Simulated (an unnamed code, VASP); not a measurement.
# What HSE06 cost for TiSn23O48

The system is a periodic cell of composition TiSn23O48. A run at the HSE06 level (72 atoms, 1×1×1 k mesh) took 5.5 min in the unnamed code, on 7 threads of an Arm Neoverse V2.

Cell: 72 atoms, space group Cmmm, edges of 9.524, 9.523 and 9.607 Å, angles of 90°, 12.10 Å³ per atom. Single point with forces, populations and analysis of states, run with the unnamed code. Settings: plane waves to 420 eV with PAW; a 1×1×1 k mesh; no spin polarisation. HSE06 took 5.5 min on 7 threads of an Arm Neoverse V2. Result: gap 2.94 eV, largest force 0.179 eV/Å.

The cell is the same as above. Single point with forces, stress and fields on a grid, computed with VASP 6.6.1. Settings: plane waves to 600 eV with PAW (O, Sn_d, Ti_sv); a 1×1×1 shifted k mesh; no spin polarisation; symmetry off; PBEsol. Result: gap 2.31 eV, pressure 0.4 GPa, largest force 0.031 eV/Å.

The HSE06 run was launched with `dft run in.yaml --threads 7 --pin off --max-ram 26600MiB --runs-dir r --events-out ev --progress --plain`.

Times are wall-clock times, each measured once on a host shared with other jobs, which makes it rough. The unnamed code was a development build of December 2026, and later builds may differ in speed. Gaps are read on the k mesh, which can miss the band edges. Results belong to these settings; their convergence is not shown here.
